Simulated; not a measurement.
# Al2O3 at 3 levels of theory: results, times and hardware

The system is a periodic cell of composition Al2O3. A run at the HSE06 level (120 atoms, 1×1×1 shifted k mesh) took 12 min, on 7 threads of an Arm Neoverse V2.

Cell: 120 atoms, space group P1, edges of 9.548, 9.548 and 12.870 Å, angles of 90°, 90° and 120°, 8.47 Å³ per atom. Single points with forces, populations and analysis of states, computed with an electronic-structure code. Settings: a 1×1×1 shifted k mesh; no spin polarisation; symmetry off. Each one ran with 7 threads of an Arm Neoverse V2.
- PBEsol (plane waves to 420 eV with PAW; also stress): 60 s; gap 6.39 eV, largest force 5.427 eV/Å
- r²SCAN (plane waves to 500 eV with PAW): 2.8 min; gap 7.34 eV, largest force 5.498 eV/Å
- HSE06 (plane waves to 420 eV with PAW): 12 min; gap 8.36 eV, largest force 5.468 eV/Å

No ratio to PBEsol is drawn for r²SCAN or HSE06, since the runs differ in settings. The gap is 1.97 eV wider with HSE06 than with PBEsol. The forces show that the atoms are well away from equilibrium.

The HSE06 run was launched with `dft run in.yaml --threads 7 --pin off --max-ram 13300MiB --runs-dir r --events-out ev --progress --plain`.

Times are wall-clock times, each measured once on a shared host, where other jobs can slow it. The times of the program are those of a development build of December 2026. Gaps are read on the k mesh, which can miss the band edges. The 1×1×1 mesh is coarse, and a denser one would cost more. The results hold for the settings shown, and need not be converged.
